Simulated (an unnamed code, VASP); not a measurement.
# What r²SCAN cost for Mg5Zn3O8

The system is a periodic cell of composition Mg5Zn3O8. A run at the r²SCAN level (64 atoms, 1×1×1 shifted k mesh) needed 4.4 s in the unnamed code, on one NVIDIA GB300 GPU and 8 threads of an Arm Neoverse V2.

Cell: 64 atoms, space group P1, edges of 8.469 Å, angles of 90°, 9.49 Å³ per atom. Single point with forces, populations and analysis of states, run with the unnamed code. Settings: plane waves to 500 eV with PAW; a 1×1×1 shifted k mesh; no spin polarisation; symmetry off. r²SCAN took 4.4 s on one NVIDIA GB300 GPU and 8 threads of an Arm Neoverse V2. Result: gap 4.37 eV, largest force 0.052 eV/Å.

The cell is the same as above. Single point with forces and stress, computed with VASP 6.6.1. Settings: plane waves to 520 eV with PAW (Mg, O, Zn); a 1×1×1 shifted k mesh; no spin polarisation; symmetry off. PBEsol result: gap 3.60 eV, pressure 0.1 GPa, largest force 0.083 eV/Å.

The r²SCAN run was launched with `dft run in.yaml --threads 8 --pin off --max-ram 118750MiB --runs-dir r --events-out ev --progress --plain --backend cuda --devices 0,`.

Each time is the wall time of a single run on a host shared with other jobs, which makes it rough. Other jobs may have used the GPU too. The unnamed code was a development build of December 2026, and later builds may differ in speed. Gaps are read on the k mesh, which can miss the band edges. The 1×1×1 mesh is coarse, and a denser one would cost more. Results belong to these settings; their convergence is not shown here.
